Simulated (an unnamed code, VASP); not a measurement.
In2Sb2Se2: results and run times by method

The system is an interface cell of composition In2Sb2Se2. A run at the HSE06 level (6 atoms, 6×6×1 k mesh) finished in 2.5 min in the unnamed code, on 2 threads of an Arm Neoverse V2.

Cell: 6 atoms, edges of 4.039, 4.039 and 25.210 Å, angles of 90°, 90° and 120°. Single points, computed with the unnamed code. Settings: plane waves to 420 eV with PAW (an earlier set); no spin polarisation. Each run used 2 threads of an Arm Neoverse V2.

Method  k mesh   Gap (eV)  Largest force (eV/Å)  Wall time  Notes
PBEsol  12×12×1  0.57      0.067                 23 s       also forces and fields on a grid
HSE06   6×6×1    1.09      –                     2.5 min

No ratio is drawn from the two times, since the runs differ in settings.

The cell is the same as above. Single points with forces and stress, computed with VASP 6.6.1. Settings: a 12×12×1 k mesh; no spin polarisation.

Method        Basis                       Gap (eV)  Largest force (eV/Å)  Notes
PBEsol        PAW (In_d, Sb, Se), 400 eV  0.60      0.185
r²SCAN+rVV10  PAW (In_d, Sb, Se), 440 eV  0.90      0.138                 also fields on a grid

The HSE06 run was launched with:
    dft run input.yaml --threads 2 --pin off --max-ram 5120MiB --backend cpu --events-out ev --progress --plain --runs-dir out

Each time is the wall time of a single run on a host shared with other jobs, which makes it rough. The times of the unnamed code are those of a development build of December 2026. Gaps lie between the cell's highest filled and lowest empty level on the k mesh. The results hold for the settings shown, and need not be converged.
